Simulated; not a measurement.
How long does CCSD(T) take for C5H7FSi?

C5H7FSi (SMILES CC1=C[SiH](F)C=C1) has 14 atoms, and is taken here as neutral and with spin multiplicity 1. A run at the CCSD(T)/def2-SVP level (137 basis functions) needed 33 s, on 2 threads of an Intel Xeon Platinum 8259CL (Cascade Lake). Every run below took under a minute.

Neighbour distances include: Si–F 1.63 Å, Si–C 1.86 to 1.87 Å, C–C 1.35 to 1.50 Å, Si–H 1.49 Å. Single points, run with an electronic-structure code. Each run used 2 threads of an Intel Xeon Platinum 8259CL (Cascade Lake).

Method   Basis                       Energy (hartree)  Correlation energy (hartree)  Wall time  Notes
MP2      def2-TZVPP (326 functions)  −583.12193        −1.16663                      18 s       11 frozen orbitals
CCSD(T)  def2-SVP (137 functions)    −582.53660        −1.02900                      33 s       11 frozen orbitals

No cost ratio is given, since the runs differ in settings.

Another geometry was used too. Neighbour distances include: Si–F 1.62 Å, Si–C 1.88 to 1.89 Å, C–C 1.34 to 1.49 Å, Si–H 1.45 Å. Single point, run with an electronic-structure code. Settings: def2-SVP (137 functions); no search from other starts. r²SCAN-D4 took 2.6 s on 2 threads of an Intel Xeon Platinum 8259CL (Cascade Lake). Result: energy −583.60782 hartree, HOMO–LUMO gap 3.31 eV.

The CCSD(T)/def2-SVP run was launched with:
    dft run input.yaml --threads 2 --pin off --max-ram 5220MiB --events-out events.jsonl --progress --plain --runs-dir runs

Each time is the wall time of a single run on a host shared with other jobs, which makes it rough. The times of the program are those of a development build of December 2026. Unless noted, its times include a search for a lower state from other starts. Results belong to these settings; their convergence is not shown here.
